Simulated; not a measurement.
YB6 at 8 levels of theory: results, times and hardware

YB6 has 7 atoms, and is taken here with a charge of −1 and with spin multiplicity 1. A run at the CCSD(T)/def2-TZVPD level (262 basis functions) needed 13 min, on 4 threads of an Arm Neoverse V2, building on an earlier run.

Neighbour distances: Y–B 2.31 to 2.91 Å, B–B 1.58 to 2.03 Å. Single points, computed with an electronic-structure code. Settings: def2-TZVPD (262 functions); no search from other starts; core potential; started from an earlier run. Each one ran with 4 threads of an Arm Neoverse V2.

Method      Energy (hartree)  Correlation energy (hartree)  HOMO–LUMO gap (eV)  Wall time  Notes
LDA         −185.55209        –                             0.82                2.0 s
PBE-D4      −187.06859        –                             0.83                4.5 s      also forces
r²SCAN-D4   −187.19535        –                             0.93                7.5 s
B3LYP-D4    −187.28343        –                             1.62                4.5 s
PBE0-D4     −187.05519        –                             1.88                4.6 s
r²SCAN0-D4  −187.14202        –                             1.94                8.0 s
RPA@PBE     −187.03888        −1.41205                      –                   8.0 s      6 frozen orbitals
CCSD(T)     −186.67375        −0.98413                      –                   13 min     6 frozen orbitals

No ratio to PBE-D4 is drawn for the higher levels, since the runs differ in settings.

The CCSD(T) run was launched with:
    dft run in.yaml --threads 4 --pin off --events-out ev --progress --plain --max-ram 4787MiB

Times are wall-clock times, each measured once on a shared host, where other jobs can slow it. The times of the program are those of a development build of December 2026. Results belong to these settings; their convergence is not shown here.
